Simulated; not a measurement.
C2H3NZn at 3 levels of theory: results, times and hardware

C2H3NZn has 7 atoms, and is taken here as neutral and with spin multiplicity 3, which need not be its ground state. A run at the PBE0-D4/def2-TZVP level (159 basis functions) needed 61 s, on 4 threads of an Intel Xeon at 2.5 GHz. Every run below took under five minutes.

Neighbour distances: Zn–C 1.93 Å, C–N 1.16 Å, C–H 1.10 Å. Single points, run with an electronic-structure code. Settings: def2-TZVP (159 functions); unrestricted; no search from other starts. Each run used 4 threads of an Intel Xeon at 2.5 GHz.

Method     Energy (hartree)  Wall time  Notes
PBE-D4     −1911.57187       38 s       started from an earlier run
r²SCAN-D4  −1911.90717       84 s       started from an earlier run
PBE0-D4    −1911.58629       61 s

No ratio to PBE-D4 is drawn for r²SCAN-D4 or PBE0-D4, because of different settings or a start from an earlier run.

The PBE0-D4 run was launched with:
    dft run in.yaml --threads 4 --pin off --events-out ev --progress --plain --max-ram 3916MiB

Each time is the wall time of a single run on a shared host, where other jobs can slow it. The program was a development build of December 2026, and later builds may differ in speed. The results hold for the settings shown, and need not be converged.
